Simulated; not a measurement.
# The cost of calculations on GaAlNH3

GaAlNH3 (SMILES [NH2][AlH][Ga]) has 6 atoms, and is taken here as neutral and with spin multiplicity 1. A run at the CCSD(T)/def2-TZVPP level (163 basis functions) needed 11 s, on 2 threads of an Intel Xeon 6975P-C (Granite Rapids). Every run below took under a minute.

Neighbour distances: Ga–Al 2.78 Å, Al–N 1.80 Å, Al–H 1.61 Å, N–H 1.02 Å. Single points, run with an electronic-structure code. Each one ran with 2 threads of an Intel Xeon 6975P-C (Granite Rapids).

| Method | Basis | Energy (hartree) | Correlation energy (hartree) | HOMO–LUMO gap (eV) | Dipole (D) | Wall time | Notes |
| --- | --- | --- | --- | --- | --- | --- | --- |
| PBE0 | def2-TZVPD (161 functions) | −2223.43932 | – | 2.74 | 1.30 | 1.8 s | also forces |
| CCSD(T) | def2-TZVPP (163 functions) | −2221.93727 | −0.53349 | – | – | 11 s | 15 frozen orbitals |

No cost ratio is given, since the runs differ in settings.

The CCSD(T)/def2-TZVPP run was launched with `dft run input.yaml --threads 2 --pin off --max-ram 4350MiB --events-out events.jsonl --progress --plain --runs-dir runs`.

Times are wall-clock times, each measured once on a host shared with other jobs, which makes it rough. The times of the program are those of a development build of December 2026. Unless noted, its times include a search for a lower state from other starts. The results hold for the settings shown, and need not be converged.
